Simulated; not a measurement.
# C2H9PSi2 at 2 levels of theory: results, times and hardware

C2H9PSi2 (SMILES C=C([SiH3])[SiH2]P) has 14 atoms, and is taken here as neutral and with spin multiplicity 1. A run at the r²SCAN-D4/def2-SVP level (127 basis functions) took 4.2 s, on 2 threads of an Arm Neoverse N1.

Neighbour distances include: Si–P 2.25 Å, Si–C 1.89 to 1.90 Å, C–C 1.33 Å, P–H 1.38 Å. Single points, run with an electronic-structure code. Each one ran with 2 threads of an Arm Neoverse N1.

| Method | Basis | Energy (hartree) | Wall time | Notes |
| --- | --- | --- | --- | --- |
| r²SCAN-D4 | def2-SVP (127 functions) | −1001.45591 | 4.2 s | no search from other starts |
| HF | STO-3G (46 functions) | −988.15239 | 0.40 s |  |

No ratio is drawn from the two times, since the runs differ in settings.

The r²SCAN-D4/def2-SVP run was launched with `dft run input.yaml --threads 2 --pin off --max-ram 4350MiB --events-out events.jsonl --progress --plain --runs-dir runs`.

Each time is the wall time of a single run on a host shared with other jobs, which makes it rough. The program was a development build of December 2026, and later builds may differ in speed. Unless noted, its times include a search for a lower state from other starts. The results hold for the settings shown, and need not be converged.
